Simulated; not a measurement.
# CH3GaOS at 2 levels of theory: results, times and hardware

CH3GaOS has 7 atoms, and is taken here as neutral and with spin multiplicity 3, which need not be its ground state. A run at the ωB97M-V/def2-SVP level (93 basis functions) needed 40 s, on 2 threads of an Arm Neoverse V1. Every run below took under a minute.

Neighbour distances include: Ga–S 2.19 Å, Ga–O 1.82 Å, Ga–C 2.43 Å, C–S 1.86 Å. Single points with forces, run with an electronic-structure code. Each one ran with 2 threads of an Arm Neoverse V1.
- B3LYP5 (def2-mTZVPP, 121 functions; restricted open-shell): 39 s; energy −2437.90133 hartree, dipole 4.16 D
- ωB97M-V (def2-SVP, 93 functions; unrestricted): 40 s; energy −2437.40240 hartree, dipole 4.42 D

No cost ratio is given, since the runs differ in settings.

The ωB97M-V/def2-SVP run was launched with `dft run in.yaml --threads 2 --pin off --events-out ev --progress --plain --max-ram 4352MiB`.

Times are wall-clock times, each measured once on a host shared with other jobs, which makes it rough. The times of the program are those of a development build of December 2026. Unless noted, its times include a search for a lower state from other starts. Results belong to these settings; their convergence is not shown here.
